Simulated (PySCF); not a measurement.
# Timings for C4H3F3S: revPBE and PBE0

C4H3F3S (SMILES FC(F)(F)SC1=CC1) has 11 atoms, and is taken here as neutral and with spin multiplicity 1. An NMR calculation at the PBE0/pcSseg-1 level (158 basis functions) needed 16 s in PySCF, on 1 thread of an Arm Neoverse V1.

Neighbour distances: C–S 1.72 to 1.84 Å, C–F 1.33 Å, C–C 1.30 to 1.51 Å, C–H 1.06 to 1.08 Å. NMR calculations with field gradients, computed with PySCF 2.14.0 (with in-house routines). Settings: density fitting. Each run used 1 thread of an Arm Neoverse V1.
- revPBE (6-31G*, 122 functions; continuum solvent, dimethylsulfoxide; also a triplet excitation): 14 s; mean C shielding 104.0 ppm, mean H shielding 29.16 ppm, HOMO–LUMO gap 4.45 eV
- PBE0 (pcSseg-1, 158 functions): 16 s; mean C shielding 89.9 ppm, mean H shielding 28.27 ppm, HOMO–LUMO gap 6.61 eV

No ratio is drawn from the two times, since the runs differ in settings.

Each time is the wall time of a single run on a shared host, where other jobs can slow it. The results hold for the settings shown, and need not be converged.
